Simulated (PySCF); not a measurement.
# Timings for CHAlCl2: OPBE, B3LYP and more

CHAlCl2 (SMILES [Cl][Al][CH]=[Cl+]) has 5 atoms, and is taken here with a charge of +1 and with spin multiplicity 2. A run at the B3LYP-D3(BJ)/def2-TZVP level (148 basis functions) needed 7.1 s in PySCF, on 1 thread of an Arm Neoverse V2. Every run below took under ten seconds.

Neighbour distances: Al–Cl 2.02 Å, C–Cl 1.68 Å, Al–C 1.88 Å, C–H 1.10 Å. Single points, run with PySCF 2.14.0 (with in-house routines). Settings: def2-TZVP (148 functions); unrestricted; density fitting. Hardware for each run: 1 thread of an Arm Neoverse V2.
- OPBE: 8.9 s; energy −1201.19946 hartree
- HF: 3.5 s; energy −1199.16282 hartree
- B3LYP-D3(BJ): 7.1 s; energy −1201.35774 hartree
- PBE0-D3(BJ): 7.1 s; energy −1200.84013 hartree

With matching settings and hardware, PBE0-D3(BJ) took about 0.80 times as long as OPBE. A ratio under one can come from fewer iterations or a quieter host.

Each time is the wall time of a single run on a host shared with other jobs, which makes it rough. Results belong to these settings; their convergence is not shown here.
